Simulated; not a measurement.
# Mg3O3 at 3 levels of theory: results, times and hardware

Mg3O3 has 6 atoms, and is taken here as neutral and with spin multiplicity 3, which need not be its ground state. A run at the PBE0-D4/def2-TZVP level (189 basis functions) took 25 s, on 4 threads of an Arm Neoverse V2.

Neighbour distances: Mg–Mg 2.95 Å, Mg–O 1.84 Å. Single points, computed with an electronic-structure code. Settings: def2-TZVP (189 functions); unrestricted; no search from other starts. Each one ran with 4 threads of an Arm Neoverse V2.

| Method | Energy (hartree) | Wall time | Notes |
| --- | --- | --- | --- |
| PBE-D4 | −825.50281 | 15 s | started from an earlier run |
| r²SCAN-D4 | −825.90944 | 36 s | started from an earlier run |
| PBE0-D4 | −825.51338 | 25 s |  |

No ratio to PBE-D4 is drawn for r²SCAN-D4 or PBE0-D4, because of different settings or a start from an earlier run.

The PBE0-D4 run was launched with `dft run in.yaml --threads 4 --pin off --events-out ev --progress --plain --max-ram 3916MiB`.

Times are wall-clock times, each measured once on a host shared with other jobs, which makes it rough. The times of the program are those of a development build of December 2026. The results hold for the settings shown, and need not be converged.
